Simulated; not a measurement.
# TiTe: results and run times by method

The system is a crystal of composition TiTe. A relaxation of cell and atoms at the HSE06 level (4 atoms, 6×6×4 k mesh) finished in 4.7 min, on one NVIDIA H100 GPU and 2 threads of an AMD EPYC 7R13 (Zen 3). Every run below took under ten minutes.

Starting cell: 4 atoms, space group P6_3/mmc, edges of 3.842, 3.842 and 6.403 Å, angles of 90°, 90° and 120°, 20.46 Å³ per atom. Relaxations of cell and atoms, computed with an electronic-structure code. Settings: no spin polarisation.
- PBE (plane waves to 420 eV with PAW; 6×6×4 mesh): 44 s on 1 thread of an Intel Xeon at 2.7 GHz; relaxed volume 21.38 Å³/atom, no gap
- r²SCAN (plane waves to 500 eV with PAW (an earlier set); 10×10×5 mesh): 48 s on 2 threads of an Arm Neoverse V2; relaxed volume 21.43 Å³/atom, no gap
- HSE06 (plane waves to 420 eV with PAW; 6×6×4 mesh; also fields on a grid): 4.7 min on one NVIDIA H100 GPU and 2 threads of an AMD EPYC 7R13 (Zen 3); relaxed volume 20.63 Å³/atom, no gap
- PBE0 (plane waves to 420 eV with PAW; 6×6×4 mesh): 4.9 min on one NVIDIA H100 GPU and 2 threads of an AMD EPYC 7R13 (Zen 3); relaxed volume 20.56 Å³/atom, no gap

No ratio to PBE is drawn for r²SCAN, HSE06 or PBE0, since the runs differ in hardware and settings. The cell relaxes to 20.63 Å³ per atom with HSE06, against 21.38 with PBE.

The r²SCAN run was launched with `dft run input.yaml --threads 2 --pin off --max-ram 5632MiB --backend cpu --events-out ev --progress --plain --runs-dir out`.

Times are wall-clock times, each measured once on a shared host, where other jobs can slow it. Other jobs may have used the GPU too. The times of the program are those of a development build of December 2026. Results belong to these settings; their convergence is not shown here.
